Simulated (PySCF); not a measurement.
What PBE and PBE0 cost for C7H6F2O

C7H6F2O (SMILES FC(F)Oc1ccccc1) has 16 atoms, and is taken here as neutral and with spin multiplicity 1. An NMR calculation at the PBE0/pcSseg-1 level (200 basis functions) needed 35 s in PySCF, on 1 thread of an Intel Xeon Platinum 8488C (Sapphire Rapids). Every run below took under five minutes.

Neighbour distances: C–F 1.34 to 1.36 Å, C–O 1.34 to 1.39 Å, C–C 1.38 to 1.39 Å, C–H 1.08 to 1.11 Å. NMR calculations with field gradients, run with PySCF 2.14.0 (with in-house routines). Settings: density fitting. Each one ran with 1 thread of an Intel Xeon Platinum 8488C (Sapphire Rapids).

Method  Basis                     Mean C shielding (ppm)  Mean H shielding (ppm)  HOMO–LUMO gap (eV)  Wall time  Notes
OLYP    6-311G** (216 functions)  62.4                    24.85                   4.74                65 s       also a triplet excitation
PBE     pcSseg-1 (200 functions)  51.5                    24.33                   4.70                58 s       also a triplet excitation
PBE0    pcSseg-1 (200 functions)  54.5                    24.33                   6.67                35 s

No ratio to PBE/pcSseg-1 is drawn for PBE0/pcSseg-1, since the runs differ in settings.

Each time is the wall time of a single run on a shared host, where other jobs can slow it. Results belong to these settings; their convergence is not shown here.
